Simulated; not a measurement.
Ga48N48Cl at 2 levels of theory: results, times and hardware

The system is a supercell of composition Ga48N48Cl. A run at the HSE06 level (97 atoms, 1×1×1 shifted k mesh) finished in 2.7 min, on one NVIDIA H100 GPU and 4 threads of an AMD EPYC 7R13 (Zen 3).

Cell: 97 atoms, edges of 9.548, 11.025 and 10.371 Å, angles of 90°, 11.26 Å³ per atom. Single point with forces, populations and analysis of states, computed with an electronic-structure code. Settings: plane waves to 420 eV with PAW; a 1×1×1 shifted k mesh; spin-polarised; symmetry off. HSE06 took 2.7 min on one NVIDIA H100 GPU and 4 threads of an AMD EPYC 7R13 (Zen 3). Result: gap 2.31 eV, largest force 0.279 eV/Å, net moment 1.00 μB.

Starting cell: 97 atoms, edges of 9.548, 11.025 and 10.371 Å, angles of 90°, 11.26 Å³ per atom. Its atoms' positions may differ from those above. Relaxation of the atoms, computed with an electronic-structure code. Further output: populations and fields on a grid. Settings: plane waves to 420 eV with PAW; a 1×1×1 shifted k mesh; spin-polarised; symmetry off. PBEsol took 1.7 min on one NVIDIA H100 GPU and 4 threads of an AMD EPYC 7R13 (Zen 3). Result: gap 0.74 eV, net moment 1.00 μB.

The HSE06 run was launched with:
    dft run in.yaml --threads 4 --pin off --max-ram 42750MiB --runs-dir r --events-out ev --progress --plain --backend cuda --devices 0, --max-vram 37GiB

Times are wall-clock times, each measured once on a shared host, where other jobs can slow it. Other jobs may have used the GPU too. The times of the program are those of a development build of December 2026. With spin, its times can include a search for a lower state. Gaps lie between the cell's highest filled and lowest empty level on the k mesh. The results hold for the settings shown, and need not be converged.
